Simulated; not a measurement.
# C2HLiN: results and run times by method

C2HLiN (SMILES [Li-]1[c]2[nH+][c+]21) has 5 atoms, and is taken here with a charge of +1 and with spin multiplicity 1. A run at the r²SCAN-D4/def2-SVP level (56 basis functions) finished in 0.71 s, on 1 thread of an Intel Xeon 6975P-C (Granite Rapids).

Neighbour distances: C–N 1.31 Å, C–C 1.48 Å, Li–C 2.13 Å, N–H 1.02 Å. Single points, run with an electronic-structure code. Each one ran with 1 thread of an Intel Xeon 6975P-C (Granite Rapids).
- r²SCAN-D4 (def2-SVP, 56 functions; no search from other starts): 0.71 s; energy −138.49327 hartree, HOMO–LUMO gap 3.43 eV
- HF (STO-3G, 21 functions): 0.08 s; energy −136.10816 hartree

No cost ratio is given, since the runs differ in settings.

The r²SCAN-D4/def2-SVP run was launched with `dft run input.yaml --threads 1 --pin off --max-ram 2610MiB --events-out events.jsonl --progress --plain --runs-dir runs`.

Each time is the wall time of a single run on a shared host, where other jobs can slow it. The program was a development build of December 2026, and later builds may differ in speed. Unless noted, its times include a search for a lower state from other starts. The results hold for the settings shown, and need not be converged.
